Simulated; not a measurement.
# Timings for C2H3NSn: r²SCAN, CCSD(T) and more

C2H3NSn (SMILES [CH2]1[CH]2[N]=[Sn]12) has 7 atoms, and is taken here as neutral and with spin multiplicity 1. A run at the CCSD(T)/def2-TZVP level (161 basis functions) took 56 s, on 2 threads of an Arm Neoverse V1.

Neighbour distances include: Sn–N 2.13 Å, Sn–C 2.30 to 2.52 Å, C–N 1.28 Å, C–C 1.48 Å. Single points, computed with an electronic-structure code. Each run used 2 threads of an Arm Neoverse V1.
- r²SCAN-D4 (def2-SVP, 83 functions; no search from other starts; core potential): 1.5 s; energy −346.90924 hartree
- HF (STO-3G, 45 functions): 0.36 s; energy −6093.51024 hartree

No cost ratio is given, since the runs differ in settings.

Another geometry was used too. Neighbour distances include: Sn–N 2.12 Å, Sn–C 2.33 to 2.43 Å, C–N 1.31 Å, C–C 1.47 Å. Single point, run with an electronic-structure code. Settings: def2-TZVP (161 functions); core potential. CCSD(T) (7 frozen orbitals) took 56 s on 2 threads of an Arm Neoverse V1. Result: energy −346.14275 hartree, correlation energy −0.87387 hartree.

The CCSD(T)/def2-TZVP run was launched with `dft run input.yaml --threads 2 --pin off --max-ram 4350MiB --events-out events.jsonl --progress --plain --runs-dir runs`.

Times are wall-clock times, each measured once on a shared host, where other jobs can slow it. The program was a development build of December 2026, and later builds may differ in speed. Unless noted, its times include a search for a lower state from other starts. Results belong to these settings; their convergence is not shown here.
